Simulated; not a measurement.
# C2H6In: results and run times by method

C2H6In (SMILES C[CH2][InH]) has 9 atoms, and is taken here as neutral and with spin multiplicity 2. A run at the CCSD(T)/def2-SVP level (84 basis functions) finished in 25 s, on 2 threads of an Arm Neoverse N1. Every run below took under a minute.

Neighbour distances: In–C 2.23 Å, C–C 1.52 Å, In–H 1.79 Å, C–H 1.10 to 1.11 Å. Single points, computed with an electronic-structure code. Settings: unrestricted; core potential. Each run used 2 threads of an Arm Neoverse N1.

| Method | Basis | Energy (hartree) | Correlation energy (hartree) | Dipole (D) | Wall time | Notes |
| --- | --- | --- | --- | --- | --- | --- |
| PBE0 | def2-TZVPD (184 functions) | −269.83053 | – | 0.91 | 13 s | also forces |
| MP2 | def2-TZVPP (196 functions) | −269.05313 | −0.63121 | – | 8.7 s | 6 frozen orbitals |
| CCSD(T) | def2-SVP (84 functions) | −268.75411 | −0.42475 | – | 25 s | 6 frozen orbitals |

No ratio to PBE0/def2-TZVPD is drawn for MP2/def2-TZVPP or CCSD(T)/def2-SVP, since the runs differ in settings.

Another geometry was used too. Neighbour distances: In–C 2.48 Å, C–C 1.50 Å, In–H 2.06 Å, C–H 1.09 to 1.10 Å. Single point, computed with an electronic-structure code. Settings: def2-SVP (84 functions); unrestricted; no search from other starts; core potential. r²SCAN-D4 took 4.5 s on 2 threads of an Arm Neoverse N1. Result: energy −269.84112 hartree.

The CCSD(T)/def2-SVP run was launched with `dft run input.yaml --threads 2 --pin off --max-ram 4350MiB --events-out events.jsonl --progress --plain --runs-dir runs`.

Each time is the wall time of a single run on a host shared with other jobs, which makes it rough. The times of the program are those of a development build of December 2026. Unless noted, its times include a search for a lower state from other starts. The results hold for the settings shown, and need not be converged.
